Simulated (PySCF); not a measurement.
# C5H14SSi at 2 levels of theory: results, times and hardware

C5H14SSi (SMILES CCCCCS[SiH3]) has 21 atoms, and is taken here as neutral and with spin multiplicity 1. An NMR calculation at the PBE0/pcSseg-1 level (203 basis functions) finished in 61 s in PySCF, on 1 thread of an Arm Neoverse N1. Every run below took under five minutes.

Neighbour distances include: Si–S 2.14 Å, C–S 1.83 Å, C–C 1.52 to 1.53 Å, Si–H 1.49 to 1.50 Å. NMR calculations, run with PySCF 2.14.0 (with in-house routines). Settings: pcSseg-1 (203 functions); density fitting. Each run used 1 thread of an Arm Neoverse N1.

| Method | Mean C shielding (ppm) | Mean H shielding (ppm) | HOMO–LUMO gap (eV) | Wall time | Notes |
| --- | --- | --- | --- | --- | --- |
| PBE0 | 156.0 | 29.16 | 7.35 | 61 s | continuum solvent, tetrahydrofuran |
| WP04 | 141.9 | 29.69 | 6.52 | 59 s |  |

No cost ratio is given, since the runs differ in settings.

Each time is the wall time of a single run on a host shared with other jobs, which makes it rough. The results hold for the settings shown, and need not be converged.
